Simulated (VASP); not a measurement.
# LaAg2: results and run times by method

The system is a crystal of composition LaAg2. A relaxation of cell and atoms at the r²SCAN level (6 atoms, 7×7×7 k mesh) needed 34 min in VASP, with 1 MPI rank on an Intel Xeon.

Starting cell: 6 atoms, space group Fd-3m, edges of 5.769 Å, angles of 60°, 22.62 Å³ per atom. Relaxation of cell and atoms, computed with VASP 6.6.1. Settings: plane waves to 550 eV with PAW (Ag, La); a 7×7×7 k mesh; no spin polarisation. r²SCAN took 34 min with 1 MPI rank on an Intel Xeon. Result: relaxed volume 23.12 Å³/atom, no gap.

The time of r²SCAN includes a first relaxation with PBE, which took 7.0 min.

Another cell: 6 atoms, space group Fd-3m, edges of 5.648 Å, angles of 60°, 21.23 Å³ per atom. Single point with populations, computed with VASP 6.6.1. Settings: plane waves to 500 eV with PAW (Ag, La); a 7×7×7 k mesh; noncollinear spin. LDA+SOC took 10 min with 1 MPI rank on an AMD EPYC (Zen 5). Result: pressure 0.0 GPa.

Each step of the r²SCAN run was launched with `mpirun -np 1 vasp_std > vasp.out`.

Each time is the wall time of a single run on a shared host, where other jobs can slow it. Results belong to these settings; their convergence is not shown here.
